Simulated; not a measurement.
C2H9GaO2Si: results and run times by method

C2H9GaO2Si has 15 atoms, and is taken here with a charge of +1 and with spin multiplicity 2. A run at the CCSD(T)/def2-TZVPP level (340 basis functions) needed 93 s, on one NVIDIA H100 GPU and 2 threads of an AMD EPYC 7R13 (Zen 3). Every run below took under five minutes.

Neighbour distances include: Ga–O 1.79 Å, Ga–C 1.94 Å, Si–C 1.87 Å, C–O 1.40 Å. Single points, computed with an electronic-structure code. Settings: unrestricted. Each run used one NVIDIA H100 GPU and 2 threads of an AMD EPYC 7R13 (Zen 3).

Method     Basis                       Energy (hartree)  Correlation energy (hartree)  Wall time  Notes
PBE-D4     def2-TZVPP (340 functions)  −2445.52980       –                             18 s
r²SCAN-D4  def2-TZVPP (340 functions)  −2446.07634       –                             19 s
B3LYP-D4   def2-TZVPP (340 functions)  −2446.32085       –                             12 s
PBE0-D4    def2-TZVPP (340 functions)  −2445.59277       –                             13 s
ωB97M-V    def2-TZVPP (340 functions)  −2445.98843       –                             13 s
B2PLYP     def2-TZVPP (340 functions)  −2445.55457       –                             12 s       18 frozen orbitals
MP2        def2-QZVPP (657 functions)  −2444.22302       −1.43836                      26 s       18 frozen orbitals
CCSD(T)    def2-TZVPP (340 functions)  −2443.94924       −1.22553                      93 s       18 frozen orbitals

No ratio to PBE-D4/def2-TZVPP is drawn for the higher levels, because of different settings or searches for a lower state.

The CCSD(T)/def2-TZVPP run was launched with:
    dft run in.yaml --threads 2 --pin off --events-out ev --progress --plain --max-ram 22528MiB --backend cuda --devices 0, --max-vram 18GiB

Times are wall-clock times, each measured once on a shared host, where other jobs can slow it. Other jobs may have used the GPU too. The program was a development build of December 2026, and later builds may differ in speed. Unless noted, its times include a search for a lower state from other starts. The results hold for the settings shown, and need not be converged.
